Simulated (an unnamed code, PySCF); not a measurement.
What PBE and CCSD(T) cost for TaHOF4

TaHOF4 (SMILES [OH][Ta]([F])([F])([F])[F]) has 7 atoms, and is taken here as neutral and with spin multiplicity 1. A run at the CCSD(T)/def2-QZVPP level (391 basis functions) finished in 17 s in the unnamed code, on one NVIDIA H100 GPU and 2 threads of an AMD EPYC 7R13 (Zen 3).

Neighbour distances: Ta–F 1.86 to 1.89 Å, Ta–O 1.87 Å, O–H 0.96 Å. Single points, run with the unnamed code. Settings: core potential.

Method     Basis                       Energy (hartree)  Correlation energy (hartree)  Dipole (D)  Wall time  Hardware                                            Notes
PBE-D4     def2-TZVPP                  −532.38021        –                             3.25        4.7 s      1 × NVIDIA H100 + 2 threads, AMD EPYC 7R13 (Zen 3)  also forces
r²SCAN-D4  def2-TZVPP                  −532.63463        –                             3.31        2.9 s      1 × NVIDIA H100 + 2 threads, AMD EPYC 7R13 (Zen 3)  also forces
B3LYP-D4   def2-TZVPP                  −532.81642        –                             3.36        5.1 s      1 × NVIDIA H100 + 2 threads, AMD EPYC 7R13 (Zen 3)  also forces
PBE0-D4    def2-TZVPP                  −532.31598        –                             3.36        2.9 s      1 × NVIDIA H100 + 2 threads, AMD EPYC 7R13 (Zen 3)  also forces
ωB97M-V    def2-TZVPP                  −532.58863        –                             3.34        6.0 s      1 × NVIDIA H100 + 2 threads, AMD EPYC 7R13 (Zen 3)  also forces
B2PLYP     def2-TZVPP                  −532.42844        –                             –           3.8 s      1 × NVIDIA H100 + 2 threads, AMD EPYC 7R13 (Zen 3)
MP2        def2-TZVPP                  −531.79752        –                             –           2.3 s      1 × NVIDIA H100 + 2 threads, AMD EPYC 7R13 (Zen 3)
CCSD(T)    def2-SVP (107 functions)    −530.76453        −1.24858                      –           30 s       2 threads, Arm Neoverse V1                          5 frozen orbitals
CCSD(T)    def2-TZVPP                  −531.83578        –                             –           6.1 s      1 × NVIDIA H100 + 2 threads, AMD EPYC 7R13 (Zen 3)
CCSD(T)    def2-QZVPP (391 functions)  −532.02652        –                             –           17 s       1 × NVIDIA H100 + 2 threads, AMD EPYC 7R13 (Zen 3)

No ratio to PBE-D4/def2-TZVPP is drawn for the higher levels, because of different hardware or settings or a GPU on a shared host.

Another geometry was used too. Neighbour distances: Ta–F 1.86 to 1.88 Å, Ta–O 1.87 Å, O–H 0.95 Å. Single points, run with the unnamed code. Settings: def2-TZVPP; core potential. Each run used 4 threads of an Arm Neoverse V2.

Method   Energy (hartree)  Correlation energy (hartree)  HOMO–LUMO gap (eV)  Wall time  Notes
LDA      −529.63161        –                             6.39                0.95 s
RPA@PBE  −532.45328        −2.41800                      –                   6.0 s      5 frozen orbitals

No ratio is drawn from the two times, because of a very short run.

Neighbour distances: Ta–F 1.86 to 1.88 Å, Ta–O 1.87 Å, O–H 0.95 Å. Single points, computed with PySCF 2.14.0. Settings: density fitting; core potential. Each run used 2 threads of an Intel Xeon 6975P-C (Granite Rapids).

Method     Basis                       Energy (hartree)  Correlation energy (hartree)  HOMO–LUMO gap (eV)  Dipole (D)  Notes
PBE-D4     def2-TZVPP (225 functions)  −532.37974        –                             6.40                3.24
r²SCAN-D4  def2-TZVPP (225 functions)  −532.63463        –                             6.93                3.30
B3LYP-D4   def2-TZVPP (225 functions)  −532.81623        –                             8.47                3.35
PBE-QIDH   def2-TZVPP (225 functions)  −532.16700        –                             –                   –           5 frozen orbitals
MP2        def2-TZVPP (225 functions)  −531.79731        −1.64549                      –                   –           5 frozen orbitals
CCSD(T)    def2-SVP (107 functions)    −530.76418        −1.24836                      –                   –           5 frozen orbitals

The CCSD(T)/def2-SVP (PySCF) run was launched with:
    python input.py

Each time is the wall time of a single run on a shared host, where other jobs can slow it. Other jobs may have used the GPU too. The times of the unnamed code are those of a development build of December 2026. Unless noted, its times include a search for a lower state from other starts. Results belong to these settings; their convergence is not shown here.
